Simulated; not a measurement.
# The cost of calculations on CH9BSi

CH9BSi has 12 atoms, and is taken here as neutral and with spin multiplicity 1. A geometry optimisation at the PBE0-D4/6-31G* level (67 basis functions) needed 45 s, on 1 thread of an AMD EPYC 7B13 (Zen 3). Every run below took under a minute.

Neighbour distances at the start: B–C 1.59 Å, Si–H 1.48 to 1.49 Å, C–H 1.09 to 1.10 Å, B–H 1.20 to 1.21 Å. No bond of normal length joins CH5B and SiH4, which come within 1.78 Å. Geometry optimisation, run with an electronic-structure code. Settings: 6-31G* (67 functions). PBE0-D4 took 45 s on 1 thread of an AMD EPYC 7B13 (Zen 3). Result: energy −357.58275 hartree, dipole 1.30 D.

Neighbour distances at the start: B–C 1.57 Å, Si–H 1.48 to 1.49 Å, C–H 1.10 to 1.11 Å, B–H 1.20 to 1.21 Å. No bond of normal length joins CH5B and SiH4, which come within 1.78 Å. Geometry optimisation, run with an electronic-structure code. Settings: def2-SVP (91 functions). r²SCAN took 33 s on 2 threads of an Arm Neoverse V2. Result: energy −357.60003 hartree, dipole 1.10 D.

The PBE0-D4/6-31G* run was launched with `dft run input.yaml --threads 1 --pin off --max-ram 2048MiB --backend cpu --events-out ev --progress --plain --runs-dir out`.

Times are wall-clock times, each measured once on a host shared with other jobs, which makes it rough. The program was a development build of December 2026, and later builds may differ in speed. Unless noted, its times include a search for a lower state from other starts. The results hold for the settings shown, and need not be converged.
